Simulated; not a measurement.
# Timings for AlN2H3S: r²SCAN, CCSD(T) and more

AlN2H3S has 7 atoms, and is taken here as neutral and with spin multiplicity 1. A run at the CCSD(T)/def2-TZVP level (154 basis functions) finished in 15 s, on 2 threads of an Arm Neoverse V2.

Neighbour distances: Al–S 2.06 Å, Al–N 1.79 to 2.14 Å, N–N 1.47 Å, N–H 1.01 to 1.02 Å. Single points, computed with an electronic-structure code. Each one ran with 2 threads of an Arm Neoverse V2.
- r²SCAN-D4 (def2-SVP, 79 functions; no search from other starts): 1.1 s; energy −751.54977 hartree
- HF (STO-3G, 31 functions): 0.08 s; energy −741.36669 hartree

No cost ratio is given, since the runs differ in settings.

Another geometry was used too. Neighbour distances: Al–S 2.03 Å, Al–N 1.78 to 2.10 Å, N–N 1.45 Å, N–H 1.02 to 1.03 Å. Single point, run with an electronic-structure code. Settings: def2-TZVP (154 functions). CCSD(T) (12 frozen orbitals) took 15 s on 2 threads of an Arm Neoverse V2. Result: energy −750.88308 hartree, correlation energy −0.70886 hartree.

The CCSD(T)/def2-TZVP run was launched with `dft run input.yaml --threads 2 --pin off --max-ram 4350MiB --events-out events.jsonl --progress --plain --runs-dir runs`.

Each time is the wall time of a single run on a shared host, where other jobs can slow it. The times of the program are those of a development build of December 2026. Unless noted, its times include a search for a lower state from other starts. The results hold for the settings shown, and need not be converged.
